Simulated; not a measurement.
# BPH2S: results and run times by method

BPH2S (SMILES PB=S) has 5 atoms, and is taken here as neutral and with spin multiplicity 1. A run at the CCSD(T)/def2-TZVPP level (143 basis functions) finished in 17 s, on 2 threads of an Intel Xeon at 2.5 GHz (Skylake/Cascade Lake). Every run below took under a minute.

Neighbour distances: B–S 1.61 Å, B–P 1.88 Å, P–H 1.42 Å. Single points, computed with an electronic-structure code. Each run used 2 threads of an Intel Xeon at 2.5 GHz (Skylake/Cascade Lake).

| Method | Basis | Energy (hartree) | Correlation energy (hartree) | HOMO–LUMO gap (eV) | Dipole (D) | Wall time | Notes |
| --- | --- | --- | --- | --- | --- | --- | --- |
| PBE0 | def2-TZVPD (144 functions) | −765.33956 | – | 6.26 | 2.09 | 7.9 s | also forces |
| CCSD(T) | def2-TZVPP (143 functions) | −764.64519 | −0.47529 | – | – | 17 s | 11 frozen orbitals |

No ratio is drawn from the two times, since the runs differ in settings.

Another geometry was used too. Neighbour distances: B–S 1.60 Å, B–P 1.86 Å, P–H 1.39 Å. Single point, run with an electronic-structure code. Settings: def2-SVP (60 functions); no search from other starts. r²SCAN-D4 took 2.0 s on 2 threads of an Intel Xeon at 2.5 GHz (Skylake/Cascade Lake). Result: energy −765.29660 hartree.

The CCSD(T)/def2-TZVPP run was launched with `dft run input.yaml --threads 2 --pin off --max-ram 4350MiB --events-out events.jsonl --progress --plain --runs-dir runs`.

Each time is the wall time of a single run on a shared host, where other jobs can slow it. The program was a development build of December 2026, and later builds may differ in speed. Unless noted, its times include a search for a lower state from other starts. Results belong to these settings; their convergence is not shown here.
